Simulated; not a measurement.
# What r²SCAN and CCSD(T) cost for GeSiH2O

GeSiH2O (SMILES [O+]1=[Ge][SiH2]1) has 5 atoms, and is taken here with a charge of +1 and with spin multiplicity 2. A run at the CCSD(T)/def2-SVP level (74 basis functions) needed 5.1 s, on 1 thread of an Intel Xeon 6975P-C (Granite Rapids).

Neighbour distances: Ge–Si 2.67 Å, Ge–O 1.82 Å, Si–O 1.67 Å, Si–H 1.47 Å. Single points, run with an electronic-structure code. Settings: unrestricted. Each one ran with 1 thread of an Intel Xeon 6975P-C (Granite Rapids).

| Method | Basis | Energy (hartree) | Correlation energy (hartree) | Wall time | Notes |
| --- | --- | --- | --- | --- | --- |
| PBE0 | def2-TZVPD (155 functions) | −2442.22205 | – | 6.3 s | also forces |
| MP2 | def2-TZVPP (149 functions) | −2440.66894 | −0.54232 | 6.6 s | 15 frozen orbitals |
| CCSD(T) | def2-SVP (74 functions) | −2440.14543 | −0.49405 | 5.1 s | 15 frozen orbitals |

No ratio to PBE0/def2-TZVPD is drawn for MP2/def2-TZVPP or CCSD(T)/def2-SVP, since the runs differ in settings.

Another geometry was used too. Neighbour distances: Ge–Si 2.75 Å, Ge–O 1.80 Å, Si–O 1.64 Å, Si–H 1.46 Å. Single point, run with an electronic-structure code. Settings: def2-SVP (74 functions); unrestricted; no search from other starts. r²SCAN-D4 took 1.8 s on 1 thread of an Intel Xeon 6975P-C (Granite Rapids). Result: energy −2442.15087 hartree.

The CCSD(T)/def2-SVP run was launched with `dft run input.yaml --threads 1 --pin off --max-ram 2610MiB --events-out events.jsonl --progress --plain --runs-dir runs`.

Each time is the wall time of a single run on a shared host, where other jobs can slow it. The times of the program are those of a development build of December 2026. Unless noted, its times include a search for a lower state from other starts. The results hold for the settings shown, and need not be converged.
